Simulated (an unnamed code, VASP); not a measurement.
# Al3Si2P3 at 2 levels of theory: results, times and hardware

The system is an interface cell of composition Al3Si2P3. A run at the HSE06 level (8 atoms, 4×3×2 k mesh) took 15 min in VASP, with 1 MPI rank on an AMD EPYC (Zen 5).

Cell: 8 atoms, edges of 3.868, 5.470 and 7.745 Å, angles of 90°. Single points with forces and stress, run with VASP 6.6.1. Settings: plane waves to 400 eV with PAW (Al, P, Si); no spin polarisation.

| Method | k mesh | Gap (eV) | Largest force (eV/Å) | Wall time | Hardware |
| --- | --- | --- | --- | --- | --- |
| PBEsol | 6×4×3 | 0.79 | 0.008 | 96 s | 1 MPI rank, Intel Xeon Platinum 8481C (Sapphire Rapids) |
| HSE06 | 4×3×2 | 1.55 | 0.055 | 15 min | 1 MPI rank, AMD EPYC (Zen 5) |

No cost ratio is given, since the runs differ in hardware and settings. The time of HSE06 includes a first step with PBE, which took 24 s.

The cell is the same as above. Single point with forces, populations and analysis of states, computed with the unnamed code. Settings: plane waves to 420 eV with PAW; a 4×3×2 k mesh; no spin polarisation. HSE06 result: gap 1.55 eV, largest force 0.039 eV/Å.

Each step of the HSE06 (VASP) run was launched with `mpirun -np 1 vasp_std > vasp.out`.

Each time is the wall time of a single run on a shared host, where other jobs can slow it. The unnamed code was a development build of December 2026. Gaps lie between the cell's highest filled and lowest empty level on the k mesh. Results belong to these settings; their convergence is not shown here.
